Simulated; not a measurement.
# The cost of calculations on CaNiO3

The system is a crystal of composition CaNiO3. A run at the r²SCAN level (10 atoms, 12×12×12 k mesh) needed 5.7 min, on 1 thread of an Intel Xeon Platinum 8375C (Ice Lake). Every run below took under ten minutes.

Cell: 10 atoms, space group R-3c, edges of 5.200 Å, angles of 62.3°, 10.45 Å³ per atom. Single points with forces and stress, run with an electronic-structure code. Settings: no spin polarisation. Each run used 1 thread of an Intel Xeon Platinum 8375C (Ice Lake).
- PBE (plane waves to 420 eV with PAW; 6×6×6 mesh): 8.0 s; no gap, pressure 0.2 GPa, largest force 0.010 eV/Å
- r²SCAN (plane waves to 500 eV with PAW; 12×12×12 mesh; also bands on a path, DOS, Bader charges, populations and fields on a grid): 5.7 min; gap 0.12 eV, pressure −6.7 GPa, largest force 0.119 eV/Å

No ratio is drawn from the two times, since the runs differ in settings.

The r²SCAN run was launched with `dft run input.yaml --threads 1 --pin off --max-ram 2560MiB --backend cpu --events-out ev --progress --plain --runs-dir out`.

Times are wall-clock times, each measured once on a shared host, where other jobs can slow it. The program was a development build of December 2026, and later builds may differ in speed. Gaps are read on the k mesh, which can miss the band edges. Results belong to these settings; their convergence is not shown here.
